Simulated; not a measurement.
# How long does CCSD(T) take for C3H6OS2Si?

C3H6OS2Si (SMILES CS[SiH]1OC=CS1) has 13 atoms, and is taken here as neutral and with spin multiplicity 1. A run at the CCSD(T)/def2-SVP level (140 basis functions) finished in 38 s, on 2 threads of an Intel Xeon at 2.7 GHz. Every run below took under a minute.

Neighbour distances include: Si–S 2.12 to 2.17 Å, C–S 1.78 to 1.83 Å, Si–O 1.70 Å, C–O 1.36 Å. Single points, run with an electronic-structure code. Hardware for each run: 2 threads of an Intel Xeon at 2.7 GHz.

| Method | Basis | Energy (hartree) | Correlation energy (hartree) | HOMO–LUMO gap (eV) | Dipole (D) | Wall time | Notes |
| --- | --- | --- | --- | --- | --- | --- | --- |
| PBE0 | def2-SVPD (209 functions) | −1278.02520 | – | 6.02 | 1.74 | 10 s | also forces |
| MP2 | def2-TZVPP (334 functions) | −1277.32840 | −1.18680 | – | – | 26 s | 19 frozen orbitals |
| CCSD(T) | def2-SVP (140 functions) | −1276.56485 | −1.03347 | – | – | 38 s | 19 frozen orbitals |

No ratio to PBE0/def2-SVPD is drawn for MP2/def2-TZVPP or CCSD(T)/def2-SVP, since the runs differ in settings.

Another geometry was used too. Neighbour distances include: Si–S 2.13 to 2.16 Å, C–S 1.75 to 1.82 Å, Si–O 1.63 Å, C–O 1.36 Å. Single point, run with an electronic-structure code. Settings: def2-SVP (140 functions); no search from other starts. r²SCAN-D4 took 2.5 s on 2 threads of an Intel Xeon at 2.7 GHz. Result: energy −1278.42511 hartree.

The CCSD(T)/def2-SVP run was launched with `dft run input.yaml --threads 2 --pin off --max-ram 5220MiB --events-out events.jsonl --progress --plain --runs-dir runs`.

Each time is the wall time of a single run on a host shared with other jobs, which makes it rough. The program was a development build of December 2026, and later builds may differ in speed. Unless noted, its times include a search for a lower state from other starts. The results hold for the settings shown, and need not be converged.
